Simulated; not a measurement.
# Timings for C3H2Na: HF and r²SCAN

C3H2Na has 6 atoms, and is taken here with a charge of −1 and with spin multiplicity 1. A run at the r²SCAN-D4/def2-SVPD level (94 basis functions) took 1.7 s, on 1 thread of an Intel Xeon 6975P-C (Granite Rapids).

Neighbour distances: Na–C 2.49 to 2.99 Å, C–C 1.24 to 1.43 Å, C–H 1.11 Å. Single points, computed with an electronic-structure code. Each one ran with 1 thread of an Intel Xeon 6975P-C (Granite Rapids).
- r²SCAN-D4 (def2-SVPD, 94 functions; no search from other starts): 1.7 s; energy −277.44409 hartree
- HF (STO-3G, 26 functions): 0.10 s; energy −272.76936 hartree

No ratio is drawn from the two times, since the runs differ in settings.

The r²SCAN-D4/def2-SVPD run was launched with `dft run input.yaml --threads 1 --pin off --max-ram 2610MiB --events-out events.jsonl --progress --plain --runs-dir runs`.

Times are wall-clock times, each measured once on a host shared with other jobs, which makes it rough. The program was a development build of December 2026, and later builds may differ in speed. Unless noted, its times include a search for a lower state from other starts. Results belong to these settings; their convergence is not shown here.
